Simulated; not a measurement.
# How long does HSE06 take for Ga16As15?

The system is a supercell of composition Ga16As15 with a charge of −1 per cell. A run at the HSE06 level (31 atoms, 1×1×1 shifted k mesh) needed 54 s, on one NVIDIA H100 GPU and 2 threads of an AMD EPYC 7R13 (Zen 3), building on an earlier run. Every run below took under a minute.

Cell: 31 atoms, edges of 9.812 Å, angles of 109.5°, 23.46 Å³ per atom. Single points with forces, run with an electronic-structure code. Settings: a 1×1×1 shifted k mesh; spin-polarised; total moment held. Each one ran with one NVIDIA H100 GPU and 2 threads of an AMD EPYC 7R13 (Zen 3).
- LDA (plane waves to 420 eV with PAW (an earlier set)): 3.3 s; gap 0.16 eV, largest force 0.228 eV/Å, net moment 2.00 μB
- PBE (plane waves to 550 eV with PAW (an earlier set)): 3.5 s; gap 0.23 eV, largest force 0.019 eV/Å, net moment 2.00 μB
- r²SCAN (plane waves to 500 eV with PAW (an earlier set)): 4.7 s; gap 0.49 eV, largest force 0.214 eV/Å, net moment 2.00 μB
- HSE06 (plane waves to 420 eV with PAW (an earlier set); started from an earlier run; also populations, field gradients and analysis of states): 54 s; largest force 0.192 eV/Å

No ratio to PBE is drawn for r²SCAN or HSE06, since the runs differ in settings. At one k point in this cell, the results of HSE06 may be off.

Each time is the wall time of a single run on a shared host, where other jobs can slow it. Other jobs may have used the GPU too. The times of the program are those of a development build of December 2026. With spin, its times can include a search for a lower state. Gaps lie between the cell's highest filled and lowest empty level on the k mesh. The 1×1×1 mesh is coarse, and a denser one would cost more. Results belong to these settings; their convergence is not shown here.
